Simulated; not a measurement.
# How long does CCSD(T) take for CH3SiZn?

CH3SiZn (SMILES C[Si][Zn]) has 6 atoms, and is taken here as neutral and with spin multiplicity 2. A run at the CCSD(T)/def2-SVP level (78 basis functions) needed 21 s, on 1 thread of an Intel Xeon 6975P-C (Granite Rapids).

Neighbour distances: Zn–Si 2.54 Å, Si–C 1.93 Å, C–H 1.10 to 1.11 Å. Single points, run with an electronic-structure code. Settings: unrestricted. Each one ran with 1 thread of an Intel Xeon 6975P-C (Granite Rapids).
- PBE0 (def2-TZVPD, 158 functions; also forces): 13 s; energy −2108.32843 hartree, dipole 1.93 D
- MP2 (def2-TZVPP, 179 functions; 11 frozen orbitals): 56 s; energy −2107.38646 hartree, correlation energy −1.07877 hartree
- CCSD(T) (def2-SVP, 78 functions; 11 frozen orbitals): 21 s; energy −2106.52036 hartree, correlation energy −0.60287 hartree

No ratio to PBE0/def2-TZVPD is drawn for MP2/def2-TZVPP or CCSD(T)/def2-SVP, since the runs differ in settings. ⟨S²⟩ of the unrestricted determinant reaches 1.35, against 0.75 for a pure spin state.

Another geometry was used too. Neighbour distances: Zn–Si 2.36 Å, Si–C 1.94 Å, C–H 1.09 Å. Single point, computed with an electronic-structure code. Settings: def2-SVP (78 functions); unrestricted; no search from other starts. r²SCAN-D4 took 3.3 s on 1 thread of an Intel Xeon 6975P-C (Granite Rapids). Result: energy −2108.27154 hartree.

The CCSD(T)/def2-SVP run was launched with `dft run input.yaml --threads 1 --pin off --max-ram 2610MiB --events-out events.jsonl --progress --plain --runs-dir runs`.

Times are wall-clock times, each measured once on a host shared with other jobs, which makes it rough. The program was a development build of December 2026, and later builds may differ in speed. Unless noted, its times include a search for a lower state from other starts. The results hold for the settings shown, and need not be converged.
